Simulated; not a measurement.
What r²SCAN and CCSD(T) cost for CFISi

CFISi (SMILES F[Si]#CI) has 4 atoms, and is taken here as neutral and with spin multiplicity 1. A run at the CCSD(T)/def2-TZVPP level (154 basis functions) finished in 3.1 min, on 1 thread of an Intel Xeon at 2.5 GHz (Skylake/Cascade Lake). Every run below took under five minutes.

Neighbour distances: C–I 2.01 Å, Si–F 1.63 Å, Si–C 1.73 Å. Single points, computed with an electronic-structure code. Settings: core potential. Each one ran with 1 thread of an Intel Xeon at 2.5 GHz (Skylake/Cascade Lake).

Method   Basis                       Energy (hartree)  Correlation energy (hartree)  HOMO–LUMO gap (eV)  Dipole (D)  Wall time  Notes
PBE0     def2-TZVPD (179 functions)  −724.87259        –                             2.39                1.89        19 s       also forces
CCSD(T)  def2-TZVPP (154 functions)  −723.88085        −1.02163                      –                   –           3.1 min    11 frozen orbitals

No cost ratio is given, since the runs differ in settings.

Another geometry was used too. Neighbour distances: C–I 2.15 Å, Si–F 1.60 Å, Si–C 1.71 Å. Single point, computed with an electronic-structure code. Settings: def2-SVP (72 functions); no search from other starts; core potential. r²SCAN-D4 took 3.6 s on 1 thread of an Intel Xeon at 2.5 GHz (Skylake/Cascade Lake). Result: energy −724.83606 hartree.

The CCSD(T)/def2-TZVPP run was launched with:
    dft run input.yaml --threads 1 --pin off --max-ram 2610MiB --events-out events.jsonl --progress --plain --runs-dir runs

Each time is the wall time of a single run on a host shared with other jobs, which makes it rough. The program was a development build of December 2026, and later builds may differ in speed. Unless noted, its times include a search for a lower state from other starts. Results belong to these settings; their convergence is not shown here.
